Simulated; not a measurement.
# Timings for BH3ClF: r²SCAN and BHLYP

BH3ClF has 6 atoms, and is taken here as neutral and with spin multiplicity 1. A geometry optimisation at the BHLYP-D4/def2-mTZVP level (69 basis functions) finished in 34 s, on 1 thread of an Arm Neoverse V2.

Neighbour distances at the start: B–Cl 1.82 Å, B–F 1.30 Å, B–H 1.17 Å, H–H 0.70 Å. No bond of normal length joins BHClF and H2, which come within 2.29 Å. Geometry optimisation, run with an electronic-structure code. Settings: def2-mTZVP (69 functions). BHLYP-D4 took 34 s on 1 thread of an Arm Neoverse V2. Result: energy −586.76569 hartree, dipole 0.92 D.

Neighbour distances at the start: B–Cl 1.76 Å, B–F 1.32 Å, B–H 1.20 Å, H–H 0.72 Å. No bond of normal length joins BHClF and H2, which come within 2.13 Å. Geometry optimisation, computed with an electronic-structure code. Settings: def2-SVP (61 functions). r²SCAN took 30 s on 1 thread of an Arm Neoverse V1. Result: energy −586.42137 hartree, dipole 0.65 D.

The BHLYP-D4/def2-mTZVP run was launched with `dft run input.yaml --threads 1 --pin off --max-ram 2048MiB --backend cpu --events-out ev --progress --plain --runs-dir out`.

Times are wall-clock times, each measured once on a shared host, where other jobs can slow it. The times of the program are those of a development build of December 2026. Unless noted, its times include a search for a lower state from other starts. Results belong to these settings; their convergence is not shown here.
